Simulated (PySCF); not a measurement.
C2H10O5Si at 2 levels of theory: results, times and hardware

C2H10O5Si (SMILES COC.O[Si](O)(O)O) has 18 atoms, and is taken here as neutral and with spin multiplicity 1. A run at the ωB97X-D3(BJ)/ma-def2-SVP level (198 basis functions) finished in 7.0 s in PySCF, on 1 thread of an AMD EPYC 9R45 (Zen 5).

Neighbour distances: Si–O 1.63 to 1.66 Å, C–O 1.40 to 1.41 Å, O–H 0.96 to 0.98 Å, C–H 1.10 to 1.11 Å. No bond of normal length joins SiH4O4 and C2H6O, which come within 1.71 Å. Single points, run with PySCF 2.14.0 (with in-house routines). Settings: density fitting. Hardware for each run: 1 thread of an AMD EPYC 9R45 (Zen 5).

Method        Basis                        Energy (hartree)  HOMO–LUMO gap (eV)  Dipole (D)  Wall time  Notes
M06-L         6-31G (96 functions)         −747.71031        7.12                2.01        9.3 s
ωB97X-D3(BJ)  ma-def2-SVP (198 functions)  −747.77305        11.66               2.21        7.0 s      continuum solvent, ethanol

No cost ratio is given, since the runs differ in settings.

Each time is the wall time of a single run on a host shared with other jobs, which makes it rough. The results hold for the settings shown, and need not be converged.
